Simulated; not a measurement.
# How long does CCSD(T) take for C2H4Cl2?

C2H4Cl2 (SMILES C=C.ClCl) has 8 atoms, and is taken here as neutral and with spin multiplicity 1. A run at the CCSD(T)/def2-TZVPPD level (244 basis functions) finished in 34 s, on 4 threads of an AMD EPYC 9R45 (Zen 5). Every run below took under a minute.

Neighbour distances: Cl–Cl 1.98 Å, C–C 1.32 Å, C–H 1.08 Å. No bond of normal length joins C2H4 and Cl2, which come within 3.16 Å. Single points, computed with an electronic-structure code. Hardware for each run: 4 threads of an AMD EPYC 9R45 (Zen 5).

| Method | Basis | Energy (hartree) | Correlation energy (hartree) | Wall time | Notes |
| --- | --- | --- | --- | --- | --- |
| PBE-D4 | def2-TZVPPD (244 functions) | −998.53028 | – | 0.95 s |  |
| revPBE-D4 | def2-TZVPPD (244 functions) | −998.83793 | – | 1.1 s |  |
| B97M-V | def2-TZVPPD (244 functions) | −998.76922 | – | 3.2 s |  |
| r²SCAN-D4 | def2-TZVPPD (244 functions) | −998.89479 | – | 1.5 s |  |
| HF | STO-3G (32 functions) | −986.18385 | – | 0.10 s |  |
| B3LYP-D4 | def2-TZVPPD (244 functions) | −999.05605 | – | 1.4 s |  |
| HSE06-D4 | def2-TZVPPD (244 functions) | −998.58893 | – | 1.4 s |  |
| ωB97M-V | def2-TZVPPD (244 functions) | −998.91875 | – | 3.2 s |  |
| B2PLYP | def2-TZVPPD (244 functions) | −998.67599 | – | 2.4 s | 12 frozen orbitals |
| MP2 | def2-QZVPPD (416 functions) | −997.85777 | −0.77894 | 9.5 s | 12 frozen orbitals |
| CCSD(T) | def2-TZVPPD (244 functions) | −997.86171 | −0.81165 | 34 s | 12 frozen orbitals |

On like hardware and at like settings, ωB97M-V/def2-TZVPPD took about 3.1 times as long as revPBE-D4/def2-TZVPPD, B2PLYP/def2-TZVPPD about 2.2 times and CCSD(T)/def2-TZVPPD about 32 times. No ratio to revPBE-D4/def2-TZVPPD is drawn for MP2/def2-QZVPPD, since the runs differ in settings.

The CCSD(T)/def2-TZVPPD run was launched with `dft run in.yaml --threads 4 --pin off --events-out ev --progress --plain --max-ram 9574MiB`.

Each time is the wall time of a single run on a shared host, where other jobs can slow it. The times of the program are those of a development build of December 2026. Unless noted, its times include a search for a lower state from other starts. Results belong to these settings; their convergence is not shown here.
